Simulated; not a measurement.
# What HF and r²SCAN cost for C2H6MgSn

C2H6MgSn (SMILES C=[CH][SnH+][MgH2-]) has 10 atoms, and is taken here as neutral and with spin multiplicity 1. A run at the r²SCAN-D4/def2-SVP level (102 basis functions) took 2.4 s, on 2 threads of an Intel Xeon at 2.7 GHz. Every run below took under ten seconds.

Neighbour distances include: Mg–Sn 3.37 Å, Sn–C 2.22 Å, C–C 1.33 Å, Sn–H 1.84 Å. Single points, run with an electronic-structure code. Each one ran with 2 threads of an Intel Xeon at 2.7 GHz.

| Method | Basis | Energy (hartree) | Wall time | Notes |
| --- | --- | --- | --- | --- |
| r²SCAN-D4 | def2-SVP (102 functions) | −493.95425 | 2.4 s | no search from other starts; core potential |
| HF | STO-3G (52 functions) | −6238.55031 | 0.61 s |  |

No ratio is drawn from the two times, since the runs differ in settings.

The r²SCAN-D4/def2-SVP run was launched with `dft run input.yaml --threads 2 --pin off --max-ram 4350MiB --events-out events.jsonl --progress --plain --runs-dir runs`.

Each time is the wall time of a single run on a shared host, where other jobs can slow it. The program was a development build of December 2026, and later builds may differ in speed. Unless noted, its times include a search for a lower state from other starts. Results belong to these settings; their convergence is not shown here.
